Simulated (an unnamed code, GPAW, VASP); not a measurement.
# How long does G₀W₀+BSE@PBE take for C?

The system is a crystal of composition C. A run at the G₀W₀+BSE@PBE level (2 atoms, 6×6×6 k mesh) finished in 45 s in VASP, with 4 MPI ranks on an Intel Xeon Platinum 8488C (Sapphire Rapids).

Cell: 2 atoms, space group Fd-3m, edges of 2.522 Å, angles of 60°, 5.67 Å³ per atom. Single points, computed with VASP 6.6.1. Settings: no spin polarisation.

| Method | Basis | k mesh | Gap (eV) | Lowest direct exciton (eV) | Pressure (GPa) | Correlation energy (eV/atom) | Wall time | Hardware | Notes |
| --- | --- | --- | --- | --- | --- | --- | --- | --- | --- |
| PBE | PAW (C), 520 eV | 7×7×7 | 4.26 | – | 2.5 | – | 2.7 s | 1 MPI rank, Intel Xeon Platinum 8259CL (Cascade Lake) |  |
| PBEsol | PAW (C), 520 eV | 7×7×7 | 4.12 | – | −3.7 | – | 3.0 s | 1 MPI rank, Intel Xeon Platinum 8259CL (Cascade Lake) | also fields on a grid |
| r²SCAN | PAW (C), 520 eV | 7×7×7 | 4.47 | – | −1.3 | – | 11 s | 1 MPI rank, Intel Xeon Platinum 8259CL (Cascade Lake) |  |
| B3LYP | PAW (C), 520 eV | 7×7×7 | 6.15 | – | 1.3 | – | 4.4 min | 1 MPI rank, AMD EPYC 7R13 (Zen 3) | also fields on a grid |
| HSE06 | PAW (C), 520 eV | 7×7×7 | 5.40 | – | −7.3 | – | 4.4 min | 1 MPI rank, Intel Xeon Platinum 8259CL (Cascade Lake) |  |
| PBE0 | PAW (C), 520 eV | 7×7×7 | 6.18 | – | −7.5 | – | 5.3 min | 1 MPI rank, Intel Xeon Platinum 8259CL (Cascade Lake) | also fields on a grid |
| PBE0 | PAW (C), 520 eV | 8×8×8 | 6.04 | – | −7.5 | – | 9.8 min | 1 MPI rank, Intel Xeon Platinum 8259CL (Cascade Lake) |  |
| RPA@PBE | PAW (C_GW), 500 eV | 3×3×3 | – | – | – | −6.895 | 72 s | 4 MPI ranks, AMD EPYC 7571 | response to 333 eV, extrapolated; PRECFOCK = Fast |
| G₀W₀@HSE06 | PAW (C_GW), 450 eV | 6×6×6 | 5.76 | – | – | – | 2.8 min | 1 MPI rank, Intel Xeon Platinum 8488C (Sapphire Rapids) | 37 bands; screening to 120 eV; PRECFOCK = Fast |
| G₀W₀@PBE | PAW (C_GW), 450 eV | 3×3×3 | 5.39 | – | – | – | 5.8 s | 4 MPI ranks, AMD EPYC 7R43 (Zen 3) | 252 bands; screening to 300 eV; PRECFOCK = Fast |
| evGW₀@PBE | PAW (C_GW), 500 eV | 6×6×6 | 5.68 | – | – | – | 68 s | 4 MPI ranks, Intel Xeon Platinum 8559C (Emerald Rapids) | 76 bands; screening to 200 eV; 4 iterations; PRECFOCK = Fast |
| G₀W₀+BSE@PBE | PAW (C_GW), 420 eV | 6×6×6 | 5.42 | 6.73 | – | – | 45 s | 4 MPI ranks, Intel Xeon Platinum 8488C (Sapphire Rapids) | 104 bands; screening to 160 eV; BSE over 4 filled and 8 empty bands; PRECFOCK = Fast in GW |

No ratio to PBE is drawn for the higher levels, because of different hardware or settings or a very short run. The gap is 1.89 eV wider with B3LYP than with PBE. The 5.76 eV of G₀W₀@HSE06 is a quasiparticle gap; its starting point has 5.34 eV. The exciton of G₀W₀+BSE@PBE is to be compared with that run's direct quasiparticle gap of 7.27 eV. The times of r²SCAN, B3LYP, HSE06, PBE0 (7×7×7 mesh) and PBE0 (8×8×8 mesh) include a first step with PBE, which took 2.3 s, 2.4 s, 2.9 s, 3.3 s and 3.4 s. Of the 45 s for G₀W₀+BSE@PBE, the GW step itself took 19 s and the BSE step took 23 s.

The starting cell is the same as above. Relaxations of cell and atoms, run with the unnamed code. Settings: no spin polarisation.

| Method | Basis | k mesh | Relaxed volume (Å³/atom) | Gap (eV) |
| --- | --- | --- | --- | --- |
| PBE-D4 | PAW, 420 eV | 13×13×13 | 5.63 | 4.17 |
| r²SCAN-D4 | PAW, 500 eV | 13×13×13 | 5.61 | 4.39 |
| HF | PAW, 420 eV | 7×7×7 | 5.60 | 12.74 |
| B3LYP | PAW, 420 eV | 7×7×7 | 5.68 | 6.12 |

No ratio to PBE-D4 is drawn for r²SCAN-D4 or B3LYP, since the runs differ in hardware or settings.

The cell is the same as at the start above. Single points, computed with the unnamed code. Settings: plane waves to 420 eV with PAW; no spin polarisation.

| Method | k mesh | Gap (eV) | Pressure (GPa) | Notes |
| --- | --- | --- | --- | --- |
| PBE | 7×7×7 | 4.27 | 1.7 | also forces and stress |
| PBE0 | 8×8×8 | 6.04 | −8.3 | also forces and stress |
| G₀W₀@PBE | 8×8×8 | 5.49 | – | 84 empty bands; screening to 220 eV; contour deformation |

No ratio to PBE is drawn for PBE0 or G₀W₀@PBE, since the runs differ in hardware and settings. The 5.49 eV of G₀W₀@PBE is a quasiparticle gap; its starting point has 4.14 eV.

The cell is the same as above. Single points, computed with GPAW 26.7.0. Settings: no spin polarisation.

| Method | Basis | k mesh | Gap (eV) | Notes |
| --- | --- | --- | --- | --- |
| PBE | PAW, 650 eV | 10×10×10 | 4.17 | also stress |
| HF | PAW, 600 eV | 6×6×6 | 12.64 |  |
| B3LYP | PAW, 600 eV | 6×6×6 | 6.00 |  |
| G₀W₀@RPBE | PAW, 650 eV | 8×8×8 | 5.51 | screening to 100 eV, extrapolated; plasmon pole |

No ratio to PBE is drawn for B3LYP or G₀W₀@RPBE, since the runs differ in hardware or settings. The 5.51 eV of G₀W₀@RPBE is a quasiparticle gap; its starting point has 4.13 eV.

Each step of the G₀W₀+BSE@PBE run was launched with `mpirun -np 4 vasp_std > vasp.out`.

Each time is the wall time of a single run on a host shared with other jobs, which makes it rough. The unnamed code was a development build of December 2026. Gaps are read on the k mesh, which can miss the band edges. The 3×3×3 mesh is coarse, and a denser one would cost more. The results hold for the settings shown, and need not be converged.
